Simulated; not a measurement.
# What r²SCAN and B3LYP cost for WH7SCl

WH7SCl has 10 atoms, and is taken here as neutral and with spin multiplicity 1. A geometry optimisation at the B3LYP-D4/def2-SVP level (103 basis functions) finished in 43 s, on 2 threads of an Intel Xeon Platinum 8488C (Sapphire Rapids).

Neighbour distances at the start: W–Cl 2.37 Å, W–H 1.66 to 1.70 Å, S–H 1.35 to 1.38 Å. No bond of normal length joins WH5Cl and H2S, which come within 2.58 Å. Geometry optimisation, run with an electronic-structure code. Settings: def2-SVP (103 functions); core potential. B3LYP-D4 took 43 s on 2 threads of an Intel Xeon Platinum 8488C (Sapphire Rapids). Result: energy −929.46338 hartree, dipole 5.55 D.

Neighbour distances at the start: W–Cl 2.35 Å, W–H 1.68 Å, S–H 1.35 to 1.38 Å. No bond of normal length joins WH5Cl and H2S, which come within 2.57 Å. Geometry optimisation, run with an electronic-structure code. Settings: def2-SVP (103 functions); core potential. r²SCAN-D4 took 64 s on 4 threads of an Arm Neoverse V1. Result: energy −929.36487 hartree, dipole 3.44 D.

The B3LYP-D4 run was launched with `dft run input.yaml --threads 2 --pin off --max-ram 3072MiB --backend cpu --events-out ev --progress --plain --runs-dir out`.

Times are wall-clock times, each measured once on a host shared with other jobs, which makes it rough. The times of the program are those of a development build of December 2026. Unless noted, its times include a search for a lower state from other starts. The results hold for the settings shown, and need not be converged.
